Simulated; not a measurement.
# How long does r²SCAN take for SrMg?

The system is a crystal of composition SrMg. A relaxation of cell and atoms at the r²SCAN level (2 atoms, 8×8×8 k mesh) needed 38 s, on 2 threads of an Arm Neoverse V1.

Starting cell: 2 atoms, space group R-3m, edges of 6.005 Å, angles of 39.8°, 39.88 Å³ per atom. Relaxations of cell and atoms, run with an electronic-structure code. Settings: an 8×8×8 k mesh; no spin polarisation. Each one ran with 2 threads of an Arm Neoverse V1.

| Method | Basis | Relaxed volume (Å³/atom) | Gap (eV) | Wall time | Notes |
| --- | --- | --- | --- | --- | --- |
| BLYP | PAW, 420 eV | 42.00 | none | 13 s | also fields on a grid |
| PBE | PAW, 420 eV | 39.45 | none | 11 s | also fields on a grid |
| r²SCAN | PAW, 500 eV | 39.93 | none | 38 s |  |

No ratio to PBE is drawn for r²SCAN, since the runs differ in settings.

The r²SCAN run was launched with `dft run input.yaml --threads 2 --pin off --max-ram 5632MiB --backend cpu --events-out ev --progress --plain --runs-dir out`.

Times are wall-clock times, each measured once on a shared host, where other jobs can slow it. The program was a development build of December 2026, and later builds may differ in speed. The results hold for the settings shown, and need not be converged.
